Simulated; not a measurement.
# The cost of calculations on CuGa63HO96

The system is a supercell of composition CuGa63HO96 with a charge of −1 per cell. A run at the HSE06 level (161 atoms, 1×1×1 k mesh) finished in 2.4 min, on one NVIDIA H100 GPU and 4 threads of an AMD EPYC 7R13 (Zen 3), building on an earlier run. Every run below took under five minutes.

Cell: 161 atoms, edges of 12.456, 12.333 and 11.754 Å, angles of 90°, 103.7° and 90°, 10.90 Å³ per atom. Single points with forces, computed with an electronic-structure code. Settings: a 1×1×1 k mesh; spin-polarised; total moment held. Each run used one NVIDIA H100 GPU and 4 threads of an AMD EPYC 7R13 (Zen 3).

| Method | Basis | Gap (eV) | Largest force (eV/Å) | Net moment (μB) | Wall time | Notes |
| --- | --- | --- | --- | --- | --- | --- |
| PBE | PAW (an earlier set), 420 eV | none | 0.022 | 2.00 | 6.2 s | started from an earlier run |
| r²SCAN | PAW (an earlier set), 500 eV | none | 0.327 | 2.00 | 13 s |  |
| HSE06 | PAW (an earlier set), 420 eV | 0.17 | 0.528 | 2.00 | 2.4 min | started from an earlier run; also populations, field gradients and analysis of states |

No ratio to PBE is drawn for r²SCAN or HSE06, since the runs differ in settings. HSE06 gives a gap of 0.17 eV where PBE gives none. At one k point in this cell, the results of HSE06 may be off.

Times are wall-clock times, each measured once on a host shared with other jobs, which makes it rough. Other jobs may have used the GPU too. The times of the program are those of a development build of December 2026. With spin, its times can include a search for a lower state. Gaps lie between the cell's highest filled and lowest empty level on the k mesh. The 1×1×1 mesh is coarse, and a denser one would cost more. The results hold for the settings shown, and need not be converged.
